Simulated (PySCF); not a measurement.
Timings for CH7ClOSi2: ωB97X-D and PBE0

CH7ClOSi2 has 12 atoms, and is taken here as neutral and with spin multiplicity 1. An NMR calculation at the PBE0/pcSseg-1 level (141 basis functions) took 25 s in PySCF, on 1 thread of an Arm Neoverse V1.

Neighbour distances: Si–Cl 2.08 Å, Si–O 1.49 to 1.71 Å, Si–C 1.90 Å, Si–H 1.49 to 1.55 Å. No bond of normal length joins CH4ClOSi2, H, H and H, which come within 1.49 Å. TDDFT calculation with polarisability and fields on a grid, computed with PySCF 2.14.0 (with in-house routines). Settings: def2-SVPD (174 functions); density fitting. ωB97X-D (5 singlets and 2 triplets) took 32 s on 1 thread of an Arm Neoverse V1. Result: lowest singlet excitation 4.74 eV, HOMO–LUMO gap 9.26 eV.

The geometry is the same as above. NMR calculation with field gradients and fields on a grid, run with PySCF 2.14.0 (with in-house routines). Settings: pcSseg-1 (141 functions); density fitting. PBE0 took 25 s on 1 thread of an Arm Neoverse V1. Result: mean C shielding −21.0 ppm, mean H shielding 23.04 ppm, HOMO–LUMO gap 5.72 eV.

Each time is the wall time of a single run on a shared host, where other jobs can slow it. The results hold for the settings shown, and need not be converged.
